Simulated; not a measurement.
# How long does r²SCAN take for CuAlNHS?

CuAlNHS (SMILES [Cu][Al]1[NH][S]1) has 5 atoms, and is taken here as neutral and with spin multiplicity 1. A run at the r²SCAN-D4/def2-SVP level (86 basis functions) finished in 2.6 s, on 2 threads of an Intel Xeon at 2.5 GHz (Skylake/Cascade Lake). Every run below took under ten seconds.

Neighbour distances include: Cu–Al 2.30 Å, Al–S 2.18 Å, N–S 1.90 Å, Al–N 1.76 Å. Single points, run with an electronic-structure code. Hardware for each run: 2 threads of an Intel Xeon at 2.5 GHz (Skylake/Cascade Lake).

| Method | Basis | Energy (hartree) | HOMO–LUMO gap (eV) | Wall time | Notes |
| --- | --- | --- | --- | --- | --- |
| r²SCAN-D4 | def2-SVP (86 functions) | −2335.90972 | 0.77 | 2.6 s | no search from other starts |
| HF | STO-3G (42 functions) | −2306.75301 | – | 6.3 s |  |

No ratio is drawn from the two times, since the runs differ in settings.

The r²SCAN-D4/def2-SVP run was launched with `dft run input.yaml --threads 2 --pin off --max-ram 4350MiB --events-out events.jsonl --progress --plain --runs-dir runs`.

Times are wall-clock times, each measured once on a shared host, where other jobs can slow it. The times of the program are those of a development build of December 2026. Unless noted, its times include a search for a lower state from other starts. Results belong to these settings; their convergence is not shown here.
